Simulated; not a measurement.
# CH2SiSn at 4 levels of theory: results, times and hardware

CH2SiSn (SMILES [CH2]1[Si]=[Sn+]1) has 5 atoms, and is taken here with a charge of +1 and with spin multiplicity 2. A run at the CCSD(T)/def2-SVP level (68 basis functions) took 7.2 s, on 1 thread of an Intel Xeon 6975P-C (Granite Rapids). Every run below took under a minute.

Neighbour distances: Sn–Si 3.01 Å, Sn–C 2.32 Å, Si–C 1.81 Å, C–H 1.10 to 1.12 Å. Single points, run with an electronic-structure code. Settings: unrestricted; core potential. Each one ran with 1 thread of an Intel Xeon 6975P-C (Granite Rapids).
- PBE0 (def2-TZVPD, 154 functions; also forces): 8.7 s; energy −542.63066 hartree
- MP2 (def2-TZVPP, 151 functions; 10 frozen orbitals): 12 s; energy −541.57407 hartree, correlation energy −0.53311 hartree
- CCSD(T) (def2-SVP, 68 functions; 10 frozen orbitals): 7.2 s; energy −541.21649 hartree, correlation energy −0.32729 hartree

No ratio to PBE0/def2-TZVPD is drawn for MP2/def2-TZVPP or CCSD(T)/def2-SVP, since the runs differ in settings.

Another geometry was used too. Neighbour distances: Sn–Si 2.76 Å, Sn–C 2.35 Å, Si–C 1.89 Å, C–H 1.09 Å. Single point, run with an electronic-structure code. Settings: def2-SVP (68 functions); unrestricted; no search from other starts; core potential. r²SCAN-D4 took 2.1 s on 1 thread of an Intel Xeon 6975P-C (Granite Rapids). Result: energy −542.66105 hartree.

The CCSD(T)/def2-SVP run was launched with `dft run input.yaml --threads 1 --pin off --max-ram 2610MiB --events-out events.jsonl --progress --plain --runs-dir runs`.

Times are wall-clock times, each measured once on a host shared with other jobs, which makes it rough. The times of the program are those of a development build of December 2026. Unless noted, its times include a search for a lower state from other starts. Results belong to these settings; their convergence is not shown here.
